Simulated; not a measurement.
GaSiH5O at 8 levels of theory: results, times and hardware

GaSiH5O has 8 atoms, and is taken here with a charge of +1 and with spin multiplicity 2. A run at the CCSD(T)/def2-TZVPP level (191 basis functions) took 3.1 min, on 4 threads of an Arm Neoverse V2. Every run below took under five minutes.

Neighbour distances: Ga–O 1.78 Å, Si–O 1.63 Å, Ga–H 1.56 Å, Si–H 1.49 Å. Single points, run with an electronic-structure code. Settings: unrestricted. Each run used 4 threads of an Arm Neoverse V2.

Method     Basis                       Energy (hartree)  Correlation energy (hartree)  Wall time  Notes
PBE-D4     def2-TZVPP (191 functions)  −2291.77017       –                             8.0 s
r²SCAN-D4  def2-TZVPP (191 functions)  −2292.22106       –                             16 s
B3LYP-D4   def2-TZVPP (191 functions)  −2292.37613       –                             11 s
PBE0-D4    def2-TZVPP (191 functions)  −2291.82764       –                             11 s
ωB97M-V    def2-TZVPP (191 functions)  −2292.11461       –                             34 s
B2PLYP     def2-TZVPP (191 functions)  −2291.74214       –                             17 s       15 frozen orbitals
MP2        def2-QZVPP (366 functions)  −2290.56176       −0.80609                      2.6 min    15 frozen orbitals
CCSD(T)    def2-TZVPP (191 functions)  −2290.30649       −0.60602                      3.1 min    15 frozen orbitals

No ratio to PBE-D4/def2-TZVPP is drawn for the higher levels, because of different settings or searches for a lower state. The T1 diagnostic reaches 0.051, so coupled cluster is less dependable here than usual.

The CCSD(T)/def2-TZVPP run was launched with:
    dft run in.yaml --threads 4 --pin off --events-out ev --progress --plain --max-ram 10444MiB

Each time is the wall time of a single run on a shared host, where other jobs can slow it. The program was a development build of December 2026, and later builds may differ in speed. Unless noted, its times include a search for a lower state from other starts. Results belong to these settings; their convergence is not shown here.
